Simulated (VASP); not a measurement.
# How long does HSE06 take for ZrPtSe2S2?

The system is an interface cell of composition ZrPtSe2S2. A run at the HSE06 level (6 atoms, 6×6×1 k mesh) finished in 72 min in VASP, with 1 MPI rank on an AMD EPYC (Zen 5).

Cell: 6 atoms, edges of 3.678, 3.678 and 23.720 Å, angles of 90°, 90° and 120°. Single points with forces and stress, run with VASP 6.6.1. Settings: plane waves to 400 eV with PAW (Pt, S, Se, Zr_sv); no spin polarisation. Each one ran with 1 MPI rank on an AMD EPYC (Zen 5).
- PBE-D3(BJ) (12×12×1 mesh; also fields on a grid): 2.8 min; gap 0.45 eV, largest force 0.008 eV/Å
- HSE06 (6×6×1 mesh): 72 min; gap 1.05 eV, largest force 0.523 eV/Å

No cost ratio is given, since the runs differ in settings. The time of HSE06 includes a first step with PBE, which took 60 s.

Each step of the HSE06 run was launched with `mpirun -np 1 vasp_std > vasp.out`.

Times are wall-clock times, each measured once on a shared host, where other jobs can slow it. Gaps lie between the cell's highest filled and lowest empty level on the k mesh. The results hold for the settings shown, and need not be converged.
